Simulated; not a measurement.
# How long does CCSD(T) take for BSiN2H3?

BSiN2H3 (SMILES [NH2+]=[BH-][N+]#[Si-]) has 7 atoms, and is taken here as neutral and with spin multiplicity 1. A run at the CCSD(T)/def2-TZVP level (148 basis functions) finished in 48 s, on 1 thread of an Intel Xeon at 2.5 GHz (Skylake/Cascade Lake).

Neighbour distances: Si–N 1.57 Å, B–N 1.40 to 1.43 Å, N–H 1.01 Å, B–H 1.22 Å. Single points, computed with an electronic-structure code. Each run used 1 thread of an Intel Xeon at 2.5 GHz (Skylake/Cascade Lake).
- PBE0 (def2-TZVPD, 181 functions; also forces): 14 s; energy −425.48720 hartree, HOMO–LUMO gap 5.80 eV, dipole 1.36 D
- CCSD(T) (def2-TZVP, 148 functions; 8 frozen orbitals): 48 s; energy −425.04089 hartree, correlation energy −0.65290 hartree

No ratio is drawn from the two times, since the runs differ in settings.

Another geometry was used too. Neighbour distances: Si–N 1.60 Å, B–N 1.40 Å, N–H 1.00 to 1.01 Å, B–H 1.18 Å. Single point, run with an electronic-structure code. Settings: def2-SVP (75 functions); no search from other starts. r²SCAN-D4 took 4.2 s on 1 thread of an Intel Xeon at 2.5 GHz (Skylake/Cascade Lake). Result: energy −425.41017 hartree.

The CCSD(T)/def2-TZVP run was launched with `dft run input.yaml --threads 1 --pin off --max-ram 2610MiB --events-out events.jsonl --progress --plain --runs-dir runs`.

Times are wall-clock times, each measured once on a host shared with other jobs, which makes it rough. The times of the program are those of a development build of December 2026. Unless noted, its times include a search for a lower state from other starts. The results hold for the settings shown, and need not be converged.
